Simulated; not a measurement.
# The cost of calculations on H2TeS2

H2TeS2 has 5 atoms, and is taken here as neutral and with spin multiplicity 1. A run at the CCSD(T)/def2-TZVPP level (162 basis functions) needed 53 s, on 2 threads of an Arm Neoverse V2. Every run below took under a minute.

Neighbour distances: Te–S 2.55 Å, S–S 1.94 Å, Te–H 1.67 Å. Single points, run with an electronic-structure code. Settings: def2-TZVPP (162 functions); core potential. Each one ran with 2 threads of an Arm Neoverse V2.

| Method | Energy (hartree) | Correlation energy (hartree) | HOMO–LUMO gap (eV) | Wall time | Notes |
| --- | --- | --- | --- | --- | --- |
| PBE-D4 | −1065.25297 | – | – | 2.1 s |  |
| r²SCAN-D4 | −1065.63849 | – | – | 4.9 s |  |
| B3LYP-D4 | −1065.71872 | – | – | 2.6 s |  |
| PBE0-D4 | −1065.31999 | – | 2.39 | 2.8 s |  |
| ωB97M-V | −1065.49659 | – | – | 9.5 s |  |
| CCSD(T) | −1064.04721 | −0.87634 | – | 53 s | 14 frozen orbitals |

On like hardware and at like settings, r²SCAN-D4 took about 2.3 times as long as PBE-D4, ωB97M-V about 4.4 times and CCSD(T) about 24 times.

The CCSD(T) run was launched with `dft run in.yaml --threads 2 --pin off --events-out ev --progress --plain --max-ram 4352MiB`.

Each time is the wall time of a single run on a host shared with other jobs, which makes it rough. The program was a development build of December 2026, and later builds may differ in speed. Unless noted, its times include a search for a lower state from other starts. The results hold for the settings shown, and need not be converged.
